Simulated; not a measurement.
Timings for C2H5OSi: PBE, CCSD(T) and more

C2H5OSi has 9 atoms, and is taken here with a charge of +1 and with spin multiplicity 1. A run at the CCSD(T)/def2-TZVPP level (205 basis functions) finished in 92 s, on 2 threads of an Arm Neoverse V1.

Neighbour distances include: Si–O 1.89 Å, Si–C 1.74 Å, C–C 1.40 Å, O–H 0.97 Å. Single points, computed with an electronic-structure code. Settings: def2-TZVPP (205 functions). Each one ran with 2 threads of an Arm Neoverse V1.

Method     Energy (hartree)  Correlation energy (hartree)  HOMO–LUMO gap (eV)  Wall time  Notes
PBE-D4     −443.28660        –                             –                   2.5 s
r²SCAN-D4  −443.49913        –                             –                   5.5 s
B3LYP-D4   −443.64863        –                             –                   3.4 s
PBE0-D4    −443.31494        –                             2.84                3.5 s
ωB97M-V    −443.53323        –                             –                   12 s
CCSD(T)    −442.86207        −0.71873                      –                   92 s       8 frozen orbitals

On like hardware and at like settings, r²SCAN-D4 took about 2.2 times as long as PBE-D4, ωB97M-V about 4.7 times and CCSD(T) about 37 times.

Neighbour distances at the start include: Si–O 1.93 Å, Si–C 1.73 Å, C–C 1.43 Å, O–H 0.97 Å. Geometry optimisations, computed with an electronic-structure code.

Method   Basis                      Energy (hartree)  Wall time  Hardware
r²SCAN   def2-SVP (85 functions)    −443.21425        29 s       2 threads, AMD EPYC 7R13 (Zen 3)
PBE0-D4  def2-TZVP (160 functions)  −443.31003        2.3 min    2 threads, virtual AMD Turin

No ratio is drawn from the two times, since the runs differ in hardware and settings.

The CCSD(T)/def2-TZVPP run was launched with:
    dft run in.yaml --threads 2 --pin off --events-out ev --progress --plain --max-ram 4352MiB

Each time is the wall time of a single run on a host shared with other jobs, which makes it rough. The times of the program are those of a development build of December 2026. Unless noted, its times include a search for a lower state from other starts. Results belong to these settings; their convergence is not shown here.
